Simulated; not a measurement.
# AlBiO4: results and run times by method

The system is a crystal of composition AlBiO4. A run at the r²SCAN level (12 atoms, 8×6×6 k mesh) needed 96 s, on 1 thread of an Intel Xeon Platinum 8375C (Ice Lake). Every run below took under five minutes.

Cell: 12 atoms, space group P2/c, edges of 4.675, 5.665 and 5.121 Å, angles of 90°, 92.3° and 90°, 11.29 Å³ per atom. Single points with forces and stress, computed with an electronic-structure code. Settings: an 8×6×6 k mesh; no spin polarisation. Hardware for each run: 1 thread of an Intel Xeon Platinum 8375C (Ice Lake).

| Method | Basis | Gap (eV) | Pressure (GPa) | Largest force (eV/Å) | Wall time | Notes |
| --- | --- | --- | --- | --- | --- | --- |
| PBE | PAW, 420 eV | none | 0.0 | 0.002 | 2.9 min | also bands on a path, DOS, populations and fields on a grid |
| r²SCAN | PAW, 500 eV | 0.41 | −7.2 | 0.251 | 96 s |  |

No ratio is drawn from the two times, since the runs differ in settings.

The r²SCAN run was launched with `dft run input.yaml --threads 1 --pin off --max-ram 2560MiB --backend cpu --events-out ev --progress --plain --runs-dir out`.

Each time is the wall time of a single run on a shared host, where other jobs can slow it. The program was a development build of December 2026, and later builds may differ in speed. Gaps are read on the k mesh, which can miss the band edges. Results belong to these settings; their convergence is not shown here.
